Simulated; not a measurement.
# The cost of calculations on CH2AlGe

CH2AlGe (SMILES [Al][CH2][Ge]) has 5 atoms, and is taken here as neutral and with spin multiplicity 2. A run at the CCSD(T)/def2-SVP level (74 basis functions) took 20 s, on 1 thread of an Arm Neoverse V2.

Neighbour distances: Ge–C 1.97 Å, Al–C 2.02 Å, C–H 1.11 Å. Single points, run with an electronic-structure code. Settings: unrestricted. Each run used 1 thread of an Arm Neoverse V2.
- PBE0 (def2-TZVPD, 152 functions; also forces): 33 s; energy −2358.25725 hartree, dipole 1.44 D
- MP2 (def2-TZVPP, 149 functions; 15 frozen orbitals): 74 s; energy −2356.70766 hartree, correlation energy −0.43404 hartree
- CCSD(T) (def2-SVP, 74 functions; 15 frozen orbitals): 20 s; energy −2356.30048 hartree, correlation energy −0.41772 hartree

No ratio to PBE0/def2-TZVPD is drawn for MP2/def2-TZVPP or CCSD(T)/def2-SVP, since the runs differ in settings.

The CCSD(T)/def2-SVP run was launched with `dft run input.yaml --threads 1 --pin off --max-ram 2610MiB --events-out events.jsonl --progress --plain --runs-dir runs`.

Each time is the wall time of a single run on a host shared with other jobs, which makes it rough. The program was a development build of December 2026, and later builds may differ in speed. Unless noted, its times include a search for a lower state from other starts. The results hold for the settings shown, and need not be converged.
